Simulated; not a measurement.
# What r²SCAN and CCSD(T) cost for BGeH2ClF

BGeH2ClF (SMILES F[BH][GeH+][Cl]) has 6 atoms, and is taken here with a charge of +1 and with spin multiplicity 1. A run at the CCSD(T)/def2-TZVP level (159 basis functions) needed 31 s, on 2 threads of an Intel Xeon Platinum 8259CL (Cascade Lake). Every run below took under a minute.

Neighbour distances include: Ge–Cl 2.05 Å, B–Ge 2.20 Å, B–F 1.27 Å, Ge–H 1.57 Å. Single points, computed with an electronic-structure code. Hardware for each run: 2 threads of an Intel Xeon Platinum 8259CL (Cascade Lake).

| Method | Basis | Energy (hartree) | HOMO–LUMO gap (eV) | Wall time | Notes |
| --- | --- | --- | --- | --- | --- |
| r²SCAN-D4 | def2-SVP (88 functions) | −2662.25240 | 3.13 | 2.1 s | no search from other starts |
| HF | STO-3G (39 functions) | −2629.77451 | – | 0.38 s |  |

No ratio is drawn from the two times, since the runs differ in settings.

Another geometry was used too. Neighbour distances include: Ge–Cl 2.09 Å, B–Ge 2.15 Å, B–F 1.29 Å, Ge–H 1.53 Å. Single point, computed with an electronic-structure code. Settings: def2-TZVP (159 functions). CCSD(T) (16 frozen orbitals) took 31 s on 2 threads of an Intel Xeon Platinum 8259CL (Cascade Lake). Result: energy −2660.81086 hartree, correlation energy −0.79901 hartree.

The CCSD(T)/def2-TZVP run was launched with `dft run input.yaml --threads 2 --pin off --max-ram 4350MiB --events-out events.jsonl --progress --plain --runs-dir runs`.

Each time is the wall time of a single run on a host shared with other jobs, which makes it rough. The times of the program are those of a development build of December 2026. Unless noted, its times include a search for a lower state from other starts. The results hold for the settings shown, and need not be converged.
